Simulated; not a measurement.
# How long does CCSD(T) take for BSiHCl2?

BSiHCl2 has 5 atoms, and is taken here as neutral and with spin multiplicity 1. A run at the CCSD(T)/def2-TZVPP level (171 basis functions) finished in 22 s, on 2 threads of an Intel Xeon Platinum 8488C (Sapphire Rapids). Every run below took under a minute.

Neighbour distances: Si–Cl 2.04 Å, B–Si 1.87 Å, B–H 1.18 Å. Single points, computed with an electronic-structure code. Settings: def2-TZVPP (171 functions). Hardware for each run: 2 threads of an Intel Xeon Platinum 8488C (Sapphire Rapids).

| Method | Energy (hartree) | Correlation energy (hartree) | HOMO–LUMO gap (eV) | Wall time | Notes |
| --- | --- | --- | --- | --- | --- |
| PBE-D4 | −1234.80856 | – | – | 1.9 s |  |
| r²SCAN-D4 | −1235.26315 | – | – | 2.9 s |  |
| B3LYP-D4 | −1235.42792 | – | – | 1.8 s |  |
| PBE0-D4 | −1234.90912 | – | 2.80 | 2.1 s |  |
| ωB97M-V | −1235.28911 | – | – | 5.5 s |  |
| CCSD(T) | −1233.87332 | −0.65658 | – | 22 s | 16 frozen orbitals |

With matching settings and hardware, r²SCAN-D4 took about 1.6 times as long as PBE-D4, ωB97M-V about 3.0 times and CCSD(T) about 12 times.

The CCSD(T) run was launched with `dft run in.yaml --threads 2 --pin off --events-out ev --progress --plain --max-ram 4352MiB`.

Times are wall-clock times, each measured once on a shared host, where other jobs can slow it. The program was a development build of December 2026, and later builds may differ in speed. Unless noted, its times include a search for a lower state from other starts. Results belong to these settings; their convergence is not shown here.
